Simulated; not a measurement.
# Timings for CHF2KS: HF and r²SCAN

CHF2KS has 6 atoms, and is taken here as neutral and with spin multiplicity 1. A run at the r²SCAN-D4/def2-SVP level (89 basis functions) finished in 3.9 s, on 1 thread of an Arm Neoverse V2.

Neighbour distances include: K–S 3.04 Å, K–F 2.18 Å, K–C 2.60 Å, C–S 1.84 Å. Single points, run with an electronic-structure code. Hardware for each run: 1 thread of an Arm Neoverse V2.

| Method | Basis | Energy (hartree) | Wall time | Notes |
| --- | --- | --- | --- | --- |
| r²SCAN-D4 | def2-SVP (89 functions) | −1235.92706 | 3.9 s | no search from other starts |
| HF | STO-3G (38 functions) | −1220.28183 | 0.26 s |  |

No ratio is drawn from the two times, since the runs differ in settings.

The r²SCAN-D4/def2-SVP run was launched with `dft run input.yaml --threads 1 --pin off --max-ram 2610MiB --events-out events.jsonl --progress --plain --runs-dir runs`.

Each time is the wall time of a single run on a shared host, where other jobs can slow it. The times of the program are those of a development build of December 2026. Unless noted, its times include a search for a lower state from other starts. Results belong to these settings; their convergence is not shown here.
